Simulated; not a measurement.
# Timings for LiGeNH2O: r²SCAN, CCSD(T) and more

LiGeNH2O has 6 atoms, and is taken here as neutral and with spin multiplicity 1. A run at the CCSD(T)/def2-TZVPP level (157 basis functions) finished in 65 s, on 2 threads of an Intel Xeon at 2.5 GHz (Skylake/Cascade Lake).

Neighbour distances include: Ge–O 1.71 Å, Ge–N 2.06 Å, Li–Ge 2.57 Å, Li–O 1.76 Å. Single points, computed with an electronic-structure code. Each one ran with 2 threads of an Intel Xeon at 2.5 GHz (Skylake/Cascade Lake).
- PBE0 (def2-TZVPD, 166 functions; also forces): 8.1 s; energy −2215.42844 hartree, HOMO–LUMO gap 4.95 eV, dipole 4.09 D
- CCSD(T) (def2-TZVPP, 157 functions; 11 frozen orbitals): 65 s; energy −2214.20903 hartree, correlation energy −0.77733 hartree

No cost ratio is given, since the runs differ in settings.

Another geometry was used too. Neighbour distances include: Ge–O 1.66 Å, Ge–N 2.07 Å, Li–Ge 2.63 Å, Li–O 1.69 Å. Single point, computed with an electronic-structure code. Settings: def2-SVP (79 functions); no search from other starts. r²SCAN-D4 took 3.3 s on 2 threads of an Intel Xeon at 2.5 GHz (Skylake/Cascade Lake). Result: energy −2215.34400 hartree, HOMO–LUMO gap 3.42 eV.

The CCSD(T)/def2-TZVPP run was launched with `dft run input.yaml --threads 2 --pin off --max-ram 4350MiB --events-out events.jsonl --progress --plain --runs-dir runs`.

Times are wall-clock times, each measured once on a host shared with other jobs, which makes it rough. The program was a development build of December 2026, and later builds may differ in speed. Unless noted, its times include a search for a lower state from other starts. The results hold for the settings shown, and need not be converged.
